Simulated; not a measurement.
# How long does CCSD(T) take for CBrSi2?

CBrSi2 (SMILES [Si]=[Si]=[C-]Br) has 4 atoms, and is taken here with a charge of −1 and with spin multiplicity 3, which need not be its ground state. A run at the CCSD(T)/def2-SVPD level (109 basis functions) took 94 s, on 1 thread of an Arm Neoverse V2.

Neighbour distances: C–Br 1.83 Å, Si–Si 2.24 Å, Si–C 1.66 Å. Single points, computed with an electronic-structure code. Settings: unrestricted. Hardware for each run: 1 thread of an Arm Neoverse V2.
- PBE0 (def2-TZVPD, 180 functions; also forces): 27 s; energy −3190.58799 hartree
- MP2 (def2-TZVPPD, 190 functions; 20 frozen orbitals): 56 s; energy −3188.65609 hartree, correlation energy −0.59190 hartree
- CCSD(T) (def2-SVPD, 109 functions; 20 frozen orbitals): 94 s; energy −3188.08555 hartree, correlation energy −0.57611 hartree

No ratio to PBE0/def2-TZVPD is drawn for MP2/def2-TZVPPD or CCSD(T)/def2-SVPD, since the runs differ in settings. ⟨S²⟩ of the unrestricted determinant reaches 2.69, against 2.00 for a pure spin state. The T1 diagnostic reaches 0.046, so coupled cluster is less dependable here than usual.

Another geometry was used too. Neighbour distances: C–Br 2.20 Å, Si–Si 2.17 Å, Si–C 1.77 Å. Single point, run with an electronic-structure code. Settings: def2-SVPD (109 functions); unrestricted; no search from other starts. r²SCAN-D4 took 11 s on 1 thread of an Arm Neoverse V2. Result: energy −3190.52410 hartree.

The CCSD(T)/def2-SVPD run was launched with `dft run input.yaml --threads 1 --pin off --max-ram 2610MiB --events-out events.jsonl --progress --plain --runs-dir runs`.

Times are wall-clock times, each measured once on a host shared with other jobs, which makes it rough. The times of the program are those of a development build of December 2026. Unless noted, its times include a search for a lower state from other starts. Results belong to these settings; their convergence is not shown here.
